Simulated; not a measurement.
# What PBEsol and r²SCAN cost for Cs11

The system is a slab of composition Cs11. A run at the r²SCAN level (11 atoms, 5×8×1 k mesh) took 3.7 min, on 2 threads of an Intel Xeon Platinum 8375C (Ice Lake). Every run below took under ten minutes.

Starting cell: 11 atoms, edges of 8.556, 5.239 and 44.699 Å, angles of 90°. Relaxation of the atoms, computed with an electronic-structure code. Settings: plane waves to 420 eV with PAW (an earlier set); a 5×8×1 k mesh; no spin polarisation. PBEsol took 7.7 min on 2 threads of an Intel Xeon Platinum 8375C (Ice Lake). Result: no gap.

Another structure of this composition: 11 atoms, edges of 8.859, 5.425 and 45.573 Å, angles of 90°. Single point with forces, computed with an electronic-structure code. Settings: plane waves to 500 eV with PAW (an earlier set); a 5×8×1 k mesh; no spin polarisation. r²SCAN took 3.7 min on 2 threads of an Intel Xeon Platinum 8375C (Ice Lake). Result: no gap, largest force 0.029 eV/Å.

The r²SCAN run was launched with `dft run input.yaml --threads 2 --pin off --max-ram 6144MiB --backend cpu --events-out ev --progress --plain --runs-dir out`.

Each time is the wall time of a single run on a shared host, where other jobs can slow it. The program was a development build of December 2026, and later builds may differ in speed. The results hold for the settings shown, and need not be converged.
